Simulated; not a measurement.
# Timings for CHGe2: PBE, CCSDT(Q) and more

CHGe2 has 4 atoms, and is taken here as neutral and with spin multiplicity 2. A run at the CCSDT(Q)/cc-pVDZ level (73 basis functions) finished in 87 s, on 1 thread of an Intel Xeon Platinum 8488C (Sapphire Rapids).

Neighbour distances: Ge–Ge 2.79 Å, Ge–C 1.86 Å, Ge–H 1.81 Å. Single points, computed with an electronic-structure code. Each one ran with 1 thread of an Intel Xeon Platinum 8488C (Sapphire Rapids).

| Method | Basis | Energy (hartree) | Correlation energy (hartree) | Wall time | Notes |
| --- | --- | --- | --- | --- | --- |
| BLYP | cc-pVDZ (73 functions) | −4192.63755 | – | 3.9 s | unrestricted |
| PBE | cc-pVDZ (73 functions) | −4191.85329 | – | 3.9 s | unrestricted |
| r²SCAN | cc-pVDZ (73 functions) | −4192.48075 | – | 5.5 s | unrestricted |
| HF | cc-pVDZ (73 functions) | −4188.99728 | – | 4.8 s | unrestricted |
| B3LYP | cc-pVDZ (73 functions) | −4192.61762 | – | 3.5 s | unrestricted |
| PBE0 | cc-pVDZ (73 functions) | −4191.95350 | – | 3.7 s | unrestricted |
| ωB97M-V | cc-pVDZ (73 functions) | −4192.27995 | – | 13 s | unrestricted |
| B2PLYP | cc-pVDZ (73 functions) | −4191.64948 | – | 4.1 s | 29 frozen orbitals; unrestricted |
| MP2 | 6-31G (69 functions) | −4188.52238 | −0.16620 | 4.5 s | 29 frozen orbitals; unrestricted; also forces |
| RPA@PBE | cc-pVDZ (73 functions) | −4189.42072 | −0.47375 | 8.0 s | 29 frozen orbitals; unrestricted |
| MRCISD+Q(9,9) | cc-pVDZ (73 functions) | −4189.30766 | – | 55 s | frozen core; restricted open-shell |
| CCSD(T) | cc-pVDZ (73 functions) | −4189.30997 | −0.31269 | 16 s | 29 frozen orbitals; unrestricted |
| CCSDT(Q) | cc-pVDZ (73 functions) | −4189.31347 | −0.31618 | 87 s | 29 frozen orbitals; unrestricted |

No ratio to PBE/cc-pVDZ is drawn for the higher levels, because of different settings or searches for a lower state. ⟨S²⟩ of the unrestricted determinant reaches 0.96, against 0.75 for a pure spin state. CCSDT(Q)/cc-pVDZ lies 3.50 millihartree below CCSD(T)/cc-pVDZ.

The CCSDT(Q)/cc-pVDZ run was launched with `dft run in.yaml --threads 1 --pin off --events-out ev --progress --plain --max-ram 2393MiB`.

Times are wall-clock times, each measured once on a shared host, where other jobs can slow it. The times of the program are those of a development build of December 2026. Unless noted, its times include a search for a lower state from other starts. Results belong to these settings; their convergence is not shown here.
